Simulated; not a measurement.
# How long does CCSD(T) take for CH4B2O?

CH4B2O (SMILES BB1CO1) has 8 atoms, and is taken here as neutral and with spin multiplicity 1. A run at the CCSD(T)/def2-TZVPP level (180 basis functions) took 34 s, on 2 threads of an Arm Neoverse V1. Every run below took under a minute.

Neighbour distances include: C–O 1.47 Å, B–O 1.34 Å, B–C 1.53 Å, B–B 1.64 Å. Single points, run with an electronic-structure code. Hardware for each run: 2 threads of an Arm Neoverse V1.

| Method | Basis | Energy (hartree) | Correlation energy (hartree) | HOMO–LUMO gap (eV) | Dipole (D) | Wall time | Notes |
| --- | --- | --- | --- | --- | --- | --- | --- |
| LDA | def2-TZVPP (180 functions) | −163.96047 | – | 3.45 | – | 0.95 s |  |
| BLYP-D4 | def2-TZVPP (180 functions) | −165.40572 | – | 3.59 | – | 2.0 s |  |
| B97M-V | def2-TZVPP (180 functions) | −165.45425 | – | 4.06 | – | 7.0 s |  |
| r²SCAN-D4 | def2-TZVPP (180 functions) | −165.35360 | – | 4.09 | 1.09 | 3.6 s | also forces |
| HSE06-D4 | def2-TZVPP (180 functions) | −165.24004 | – | 4.94 | – | 2.2 s |  |
| LC-ωPBE | def2-TZVPP (180 functions) | −165.33266 | – | 10.77 | – | 1.9 s |  |
| PBE0-D4 | def2-TZVPP (180 functions) | −165.24978 | – | 5.73 | – | 2.1 s |  |
| B2PLYP | def2-TZVPP (180 functions) | −165.31206 | – | – | – | 3.6 s | 4 frozen orbitals |
| MP2 | def2-QZVPP (348 functions) | −165.08437 | −0.63093 | – | – | 13 s | 4 frozen orbitals |
| RPA@PBE | def2-TZVPP (180 functions) | −165.39040 | −0.98820 | – | – | 3.7 s | 4 frozen orbitals |
| CCSD(T) | def2-TZVPP (180 functions) | −165.09132 | −0.64557 | – | – | 34 s | 4 frozen orbitals |

On like hardware and at like settings, B2PLYP/def2-TZVPP took about 1.8 times as long as BLYP-D4/def2-TZVPP, RPA@PBE/def2-TZVPP about 1.9 times and CCSD(T)/def2-TZVPP about 17 times. No ratio to BLYP-D4/def2-TZVPP is drawn for r²SCAN-D4/def2-TZVPP or MP2/def2-QZVPP, since the runs differ in settings.

The CCSD(T)/def2-TZVPP run was launched with `dft run in.yaml --threads 2 --pin off --events-out ev --progress --plain --max-ram 4352MiB`.

Times are wall-clock times, each measured once on a shared host, where other jobs can slow it. The times of the program are those of a development build of December 2026. Unless noted, its times include a search for a lower state from other starts. The results hold for the settings shown, and need not be converged.
